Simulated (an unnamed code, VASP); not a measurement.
# What r²SCAN cost for Mn3PdAs

The system is a crystal of composition Mn3PdAs. A run at the r²SCAN level (5 atoms, 6×6×6 k mesh) finished in 4.6 min in VASP, with 1 MPI rank on an Intel Xeon Platinum 8488C (Sapphire Rapids).

Starting cell: 5 atoms, space group Pm-3m, edges of 4.423 Å, angles of 90°, 17.30 Å³ per atom. Relaxation of cell and atoms, run with the unnamed code. Further output: populations. Settings: plane waves to 420 eV with PAW; an 8×8×8 k mesh; spin-polarised; PBEsol. Result: relaxed volume 17.33 Å³/atom, no gap, net moment 10.40 μB.

Another cell: 5 atoms, space group Pm-3m, edges of 4.606 Å, angles of 90°, 19.55 Å³ per atom. Single point with populations and fields on a grid, run with VASP 6.6.1. Settings: plane waves to 550 eV with PAW (As, Mn_pv, Pd); a 6×6×6 k mesh; spin-polarised. r²SCAN took 4.6 min with 1 MPI rank on an Intel Xeon Platinum 8488C (Sapphire Rapids). Result: no gap, pressure 0.4 GPa, net moment 12.17 μB.

The time of r²SCAN includes a first step with PBE, which took 81 s.

Each step of the r²SCAN run was launched with `mpirun -np 1 vasp_std > vasp.out`.

Each time is the wall time of a single run on a host shared with other jobs, which makes it rough. The unnamed code was a development build of December 2026. The results hold for the settings shown, and need not be converged.
